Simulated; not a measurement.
CH8BFNSi at 2 levels of theory: results, times and hardware

CH8BFNSi (SMILES BC[NH2+][SiH2]F) has 13 atoms, and is taken here with a charge of +1 and with spin multiplicity 1. A run at the r²SCAN-D4/def2-SVP level (114 basis functions) needed 3.0 s, on 2 threads of an AMD EPYC 7R43 (Zen 3). Every run below took under ten seconds.

Neighbour distances include: Si–F 1.59 Å, Si–N 1.88 Å, C–N 1.50 Å, B–C 1.57 Å. Single points, run with an electronic-structure code. Each one ran with 2 threads of an AMD EPYC 7R43 (Zen 3).

Method     Basis                     Energy (hartree)  HOMO–LUMO gap (eV)  Wall time  Notes
r²SCAN-D4  def2-SVP (114 functions)  −511.23432        6.49                3.0 s      no search from other starts
HF         STO-3G (37 functions)     −503.70463        –                   0.35 s

No ratio is drawn from the two times, since the runs differ in settings.

The r²SCAN-D4/def2-SVP run was launched with:
    dft run input.yaml --threads 2 --pin off --max-ram 4350MiB --events-out events.jsonl --progress --plain --runs-dir runs

Each time is the wall time of a single run on a host shared with other jobs, which makes it rough. The times of the program are those of a development build of December 2026. Unless noted, its times include a search for a lower state from other starts. Results belong to these settings; their convergence is not shown here.
